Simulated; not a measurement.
Timings for C2H7ClFNSZr: PBE, CCSD(T) and more

C2H7ClFNSZr has 14 atoms, and is taken here with a charge of +1 and with spin multiplicity 2. A run at the CCSD(T)/def2-TZVPP level (362 basis functions) took 4.6 min, on one NVIDIA H100 GPU and 2 threads of an AMD EPYC 7R13 (Zen 3). Every run below took under five minutes.

Neighbour distances include: Zr–Cl 2.37 Å, Zr–S 2.45 Å, Zr–F 1.90 Å, Zr–N 1.99 Å. Single points, run with an electronic-structure code. Settings: unrestricted; core potential. Each one ran with one NVIDIA H100 GPU and 2 threads of an AMD EPYC 7R13 (Zen 3).

Method     Basis                       Energy (hartree)  Correlation energy (hartree)  Wall time  Notes
PBE-D4     def2-TZVPP (362 functions)  −1139.92660       –                             8.5 s
r²SCAN-D4  def2-TZVPP (362 functions)  −1140.38042       –                             11 s
B3LYP-D4   def2-TZVPP (362 functions)  −1140.59544       –                             13 s
PBE0-D4    def2-TZVPP (362 functions)  −1139.96920       –                             9.5 s
ωB97M-V    def2-TZVPP (362 functions)  −1140.29031       –                             15 s
B2PLYP     def2-TZVPP (362 functions)  −1140.00339       –                             13 s       14 frozen orbitals
MP2        def2-QZVPP (659 functions)  −1139.00912       −1.62346                      22 s       14 frozen orbitals
CCSD(T)    def2-TZVPP (362 functions)  −1138.95593       −1.61002                      4.6 min    14 frozen orbitals

No ratio to PBE-D4/def2-TZVPP is drawn for the higher levels, because of different settings or searches for a lower state.

The CCSD(T)/def2-TZVPP run was launched with:
    dft run in.yaml --threads 2 --pin off --events-out ev --progress --plain --max-ram 31744MiB --backend cuda --devices 0, --max-vram 18GiB

Each time is the wall time of a single run on a shared host, where other jobs can slow it. Other jobs may have used the GPU too. The program was a development build of December 2026, and later builds may differ in speed. Unless noted, its times include a search for a lower state from other starts. Results belong to these settings; their convergence is not shown here.
